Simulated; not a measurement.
# C7H14O: results and run times by method

C7H14O (SMILES CC1CCC(O)CC1) has 22 atoms, and is taken here as neutral and with spin multiplicity 3, which need not be its ground state. A run at the B3LYP-D4/def2-TZVP level (332 basis functions) needed 40 s, on 4 threads of an Arm Neoverse V1. Every run below took under a minute.

Neighbour distances: C–O 1.43 Å, C–C 1.52 to 1.53 Å, O–H 0.96 Å, C–H 1.09 to 1.10 Å. Single point with forces, run with an electronic-structure code. Settings: def2-TZVP (332 functions); unrestricted. B3LYP-D4 took 40 s on 4 threads of an Arm Neoverse V1. Result: energy −350.32619 hartree, dipole 4.92 D.

Another geometry was used too. Neighbour distances: C–O 1.41 Å, C–C 1.53 Å, O–H 0.96 Å, C–H 1.09 to 1.11 Å. Single point, computed with an electronic-structure code. Settings: def2-SVP (182 functions); unrestricted; no search from other starts. r²SCAN-D4 took 3.9 s on 4 threads of an Intel Xeon Platinum 8488C (Sapphire Rapids). Result: energy −349.69122 hartree.

The B3LYP-D4/def2-TZVP run was launched with `dft run input.yaml --threads 4 --pin off --max-ram 11264MiB --backend cpu --events-out ev --progress --plain --runs-dir out`.

Times are wall-clock times, each measured once on a host shared with other jobs, which makes it rough. The times of the program are those of a development build of December 2026. Unless noted, its times include a search for a lower state from other starts. The results hold for the settings shown, and need not be converged.
